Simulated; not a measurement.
# How long does CCSD(T) take for Li7Al3?

Li7Al3 has 10 atoms, and is taken here with a charge of +1 and with spin multiplicity 2. A run at the CCSD(T)/def2-SVP level (117 basis functions) took 42 s, on 4 threads of an Arm Neoverse V1, building on an earlier run. Every run below took under five minutes.

Neighbour distances: Al–Al 2.46 to 3.00 Å, Li–Al 2.57 to 3.09 Å, Li–Li 3.13 to 3.20 Å. Single points, run with an electronic-structure code. Settings: unrestricted; no search from other starts; started from an earlier run. Each run used 4 threads of an Arm Neoverse V1.

| Method | Basis | Energy (hartree) | Correlation energy (hartree) | Wall time | Notes |
| --- | --- | --- | --- | --- | --- |
| LDA | def2-TZVP (209 functions) | −775.77907 | – | 3.9 s |  |
| PBE-D4 | def2-TZVP (209 functions) | −779.30802 | – | 10 s | also forces |
| r²SCAN-D4 | def2-TZVP (209 functions) | −779.73955 | – | 56 s |  |
| HF | def2-TZVP (209 functions) | −777.77679 | – | 16 s |  |
| PBE0-D4 | def2-TZVP (209 functions) | −779.39370 | – | 27 s |  |
| r²SCAN0-D4 | def2-TZVP (209 functions) | −779.71758 | – | 63 s |  |
| MP2 | def2-TZVP (209 functions) | −778.30173 | −0.52493 | 10 s | 15 frozen orbitals |
| CCSD(T) | def2-SVP (117 functions) | −777.82169 | −0.33781 | 42 s | 15 frozen orbitals |

No ratio to PBE-D4/def2-TZVP is drawn for the higher levels, since the runs differ in settings. ⟨S²⟩ of the unrestricted determinant reaches 1.62, against 0.75 for a pure spin state. The T1 diagnostic reaches 0.063, so coupled cluster is less dependable here than usual.

The CCSD(T)/def2-SVP run was launched with `dft run in.yaml --threads 4 --pin off --events-out ev --progress --plain --max-ram 4787MiB`.

Times are wall-clock times, each measured once on a host shared with other jobs, which makes it rough. The program was a development build of December 2026, and later builds may differ in speed. The results hold for the settings shown, and need not be converged.
